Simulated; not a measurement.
# How long does r²SCAN take for C4H7BF2O?

C4H7BF2O (SMILES CC(B(F)F)C1CO1) has 15 atoms, and is taken here as neutral and with spin multiplicity 1. A run at the r²SCAN-D4/def2-SVP level (147 basis functions) needed 3.3 s, on 4 threads of an Arm Neoverse N1. Every run below took under ten seconds.

Neighbour distances include: C–O 1.40 Å, B–F 1.32 Å, C–C 1.46 to 1.54 Å, B–C 1.59 Å. Single points, computed with an electronic-structure code. Each run used 4 threads of an Arm Neoverse N1.

| Method | Basis | Energy (hartree) | Wall time | Notes |
| --- | --- | --- | --- | --- |
| r²SCAN-D4 | def2-SVP (147 functions) | −455.90839 | 3.3 s | no search from other starts |
| HF | STO-3G (47 functions) | −448.09159 | 0.30 s |  |

No ratio is drawn from the two times, since the runs differ in settings.

The r²SCAN-D4/def2-SVP run was launched with `dft run input.yaml --threads 4 --pin off --max-ram 7830MiB --events-out events.jsonl --progress --plain --runs-dir runs`.

Each time is the wall time of a single run on a host shared with other jobs, which makes it rough. The times of the program are those of a development build of December 2026. Unless noted, its times include a search for a lower state from other starts. Results belong to these settings; their convergence is not shown here.
